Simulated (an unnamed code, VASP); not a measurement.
Timings for K2FeO3: PBE and r²SCAN

The system is a crystal of composition K2FeO3. A run at the r²SCAN level (6 atoms, 6×6×4 k mesh) needed 22 min in VASP, with 1 MPI rank on an AMD EPYC (Zen 5).

Starting cell: 6 atoms, space group P-6m2, edges of 5.668, 5.668 and 6.284 Å, angles of 90°, 90° and 120°, 29.14 Å³ per atom. Relaxation of cell and atoms, computed with the unnamed code. Further output: populations. Settings: plane waves to 420 eV with PAW; a 6×6×4 k mesh; spin-polarised; PBE. Result: relaxed volume 30.02 Å³/atom, gap 0.70 eV, net moment 2.00 μB.

Another cell: 6 atoms, space group P-6m2, edges of 5.715, 5.715 and 6.368 Å, angles of 90°, 90° and 120°, 30.02 Å³ per atom. Single point with forces, stress and populations, run with VASP 6.6.1. Settings: plane waves to 660 eV with PAW (Fe, K_sv, O); a 6×6×4 k mesh; spin-polarised. r²SCAN took 22 min with 1 MPI rank on an AMD EPYC (Zen 5). Result: gap 1.33 eV, pressure −0.5 GPa, largest force 0.081 eV/Å, net moment 2.00 μB.

The time of r²SCAN includes a first step with PBE, which took 6.1 min.

Each step of the r²SCAN run was launched with:
    mpirun -np 1 vasp_std > vasp.out

Times are wall-clock times, each measured once on a host shared with other jobs, which makes it rough. The unnamed code was a development build of December 2026. Gaps are read on the k mesh, which can miss the band edges. The results hold for the settings shown, and need not be converged.
